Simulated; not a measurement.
# What B3LYP and ωB97M-V cost for CH3ClO2Si

CH3ClO2Si has 8 atoms, and is taken here with a charge of +1 and with spin multiplicity 2. A run at the ωB97M-V/cc-pVTZ-DK level (200 basis functions) finished in 34 s, on 2 threads of an Arm Neoverse V1. Every run below took under a minute.

Neighbour distances include: C–Cl 1.78 Å, Si–O 1.62 to 1.66 Å, Si–C 1.80 Å, C–O 1.45 Å. Single point with forces, computed with an electronic-structure code. Settings: cc-pVTZ-DK (200 functions); unrestricted; density fitting. ωB97M-V took 34 s on 2 threads of an Arm Neoverse V1. Result: energy −941.86358 hartree.

Another geometry was used too. Neighbour distances include: C–Cl 1.99 Å, Si–O 1.33 to 1.57 Å, Si–C 2.06 Å, Si–H 1.63 Å. The geometry need not be a minimum. Single point with forces, run with an electronic-structure code. Settings: cc-pVTZ (200 functions); unrestricted. B3LYP-D3(BJ)-ATM took 16 s on 2 threads of an Arm Neoverse V1. Result: energy −939.57790 hartree.

The ωB97M-V/cc-pVTZ-DK run was launched with `dft run in.yaml --threads 2 --pin off --events-out ev --progress --plain --max-ram 4352MiB`.

Times are wall-clock times, each measured once on a shared host, where other jobs can slow it. The program was a development build of December 2026, and later builds may differ in speed. Unless noted, its times include a search for a lower state from other starts. The results hold for the settings shown, and need not be converged.
